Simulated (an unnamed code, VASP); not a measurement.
# What r²SCAN cost for AgAsSe3

The system is a crystal of composition AgAsSe3. A relaxation of cell and atoms at the r²SCAN+rVV10 level (10 atoms, 4×4×4 k mesh) finished in 3.4 min in the unnamed code, on 4 threads of an Arm Neoverse V2.

Starting cell: 10 atoms, space group R3c, edges of 7.197 Å, angles of 54.1°, 22.74 Å³ per atom. Relaxation of cell and atoms, computed with the unnamed code. Settings: plane waves to 500 eV with PAW; a 4×4×4 k mesh; no spin polarisation. r²SCAN+rVV10 took 3.4 min on 4 threads of an Arm Neoverse V2. Result: relaxed volume 23.54 Å³/atom, no gap.

The cell is the same as at the start above. Single point with forces and stress, computed with VASP 6.6.1. Settings: plane waves to 500 eV with PAW (Ag, As, Se); a 4×4×4 k mesh; no spin polarisation; PBEsol. Result: no gap, pressure 0.1 GPa, largest force 0.011 eV/Å.

The r²SCAN+rVV10 run was launched with `dft run input.yaml --threads 4 --pin off --max-ram 4608MiB --backend cpu --events-out ev --progress --plain --runs-dir out`.

Times are wall-clock times, each measured once on a host shared with other jobs, which makes it rough. The times of the unnamed code are those of a development build of December 2026. The results hold for the settings shown, and need not be converged.
